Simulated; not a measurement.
# C2H7Al2 at 2 levels of theory: results, times and hardware

C2H7Al2 has 11 atoms, and is taken here with a charge of +1 and with spin multiplicity 1. A run at the r²SCAN-D4/def2-SVP level (99 basis functions) needed 1.7 s, on 2 threads of an Arm Neoverse V2. Every run below took under ten seconds.

Neighbour distances include: Al–Al 2.63 Å, Al–C 2.05 to 2.32 Å, C–C 1.35 Å, Al–H 1.53 to 1.88 Å. Single points, computed with an electronic-structure code. Hardware for each run: 2 threads of an Arm Neoverse V2.
- r²SCAN-D4 (def2-SVP, 99 functions; no search from other starts): 1.7 s; energy −564.65130 hartree
- HF (STO-3G, 35 functions): 0.12 s; energy −556.68608 hartree

No cost ratio is given, since the runs differ in settings.

The r²SCAN-D4/def2-SVP run was launched with `dft run input.yaml --threads 2 --pin off --max-ram 4350MiB --events-out events.jsonl --progress --plain --runs-dir runs`.

Times are wall-clock times, each measured once on a host shared with other jobs, which makes it rough. The times of the program are those of a development build of December 2026. Unless noted, its times include a search for a lower state from other starts. The results hold for the settings shown, and need not be converged.
